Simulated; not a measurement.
# What r²SCAN and CCSD(T) cost for C4H4NO

C4H4NO (SMILES N#C[CH]C=CO) has 10 atoms, and is taken here as neutral and with spin multiplicity 2. A run at the CCSD(T)/def2-SVP level (104 basis functions) finished in 85 s, on 2 threads of an Intel Xeon at 2.5 GHz (Skylake/Cascade Lake). Every run below took under five minutes.

Neighbour distances include: C–O 1.35 Å, C–N 1.17 Å, C–C 1.38 to 1.40 Å, O–H 0.97 Å. Single points, computed with an electronic-structure code. Settings: unrestricted. Each one ran with 2 threads of an Intel Xeon at 2.5 GHz (Skylake/Cascade Lake).
- PBE0 (def2-SVPD, 155 functions; also forces): 22 s; energy −284.21468 hartree, dipole 6.78 D
- MP2 (def2-TZVPP, 242 functions; 6 frozen orbitals): 37 s; energy −284.17483 hartree, correlation energy −0.99466 hartree
- CCSD(T) (def2-SVP, 104 functions; 6 frozen orbitals): 85 s; energy −283.74584 hartree, correlation energy −0.89458 hartree

No ratio to PBE0/def2-SVPD is drawn for MP2/def2-TZVPP or CCSD(T)/def2-SVP, since the runs differ in settings. ⟨S²⟩ of the unrestricted determinant reaches 1.13, against 0.75 for a pure spin state.

Another geometry was used too. Neighbour distances include: C–O 1.35 Å, C–N 1.16 Å, C–C 1.37 to 1.39 Å, O–H 0.96 Å. Single point, computed with an electronic-structure code. Settings: def2-SVP (104 functions); unrestricted; no search from other starts. r²SCAN-D4 took 11 s on 2 threads of an Intel Xeon at 2.5 GHz (Skylake/Cascade Lake). Result: energy −284.36393 hartree.

The CCSD(T)/def2-SVP run was launched with `dft run input.yaml --threads 2 --pin off --max-ram 4350MiB --events-out events.jsonl --progress --plain --runs-dir runs`.

Times are wall-clock times, each measured once on a host shared with other jobs, which makes it rough. The times of the program are those of a development build of December 2026. Unless noted, its times include a search for a lower state from other starts. The results hold for the settings shown, and need not be converged.
